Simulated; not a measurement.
# C2H3BrCuF: results and run times by method

C2H3BrCuF (SMILES FC[CH+][Cu-][Br]) has 8 atoms, and is taken here as neutral and with spin multiplicity 1. A run at the CCSD(T)/def2-SVP level (120 basis functions) took 46 s, on 2 threads of an Arm Neoverse V1. Every run below took under a minute.

Neighbour distances include: Cu–Br 2.23 Å, Cu–C 1.82 Å, C–F 1.36 Å, C–C 1.45 Å. Single points, computed with an electronic-structure code. Each one ran with 2 threads of an Arm Neoverse V1.
- MP2 (def2-TZVPP, 247 functions; 17 frozen orbitals): 18 s; energy −4390.04104 hartree, correlation energy −1.73655 hartree
- CCSD(T) (def2-SVP, 120 functions; 17 frozen orbitals): 46 s; energy −4388.65374 hartree, correlation energy −1.11138 hartree

No cost ratio is given, since the runs differ in settings.

Another geometry was used too. Neighbour distances include: Cu–Br 2.19 Å, Cu–C 1.85 Å, C–F 1.37 Å, C–C 1.46 Å. Single point, run with an electronic-structure code. Settings: def2-SVP (120 functions); no search from other starts. r²SCAN-D4 took 2.6 s on 2 threads of an Arm Neoverse V1. Result: energy −4391.72911 hartree.

The CCSD(T)/def2-SVP run was launched with `dft run input.yaml --threads 2 --pin off --max-ram 4350MiB --events-out events.jsonl --progress --plain --runs-dir runs`.

Times are wall-clock times, each measured once on a shared host, where other jobs can slow it. The program was a development build of December 2026, and later builds may differ in speed. Unless noted, its times include a search for a lower state from other starts. The results hold for the settings shown, and need not be converged.
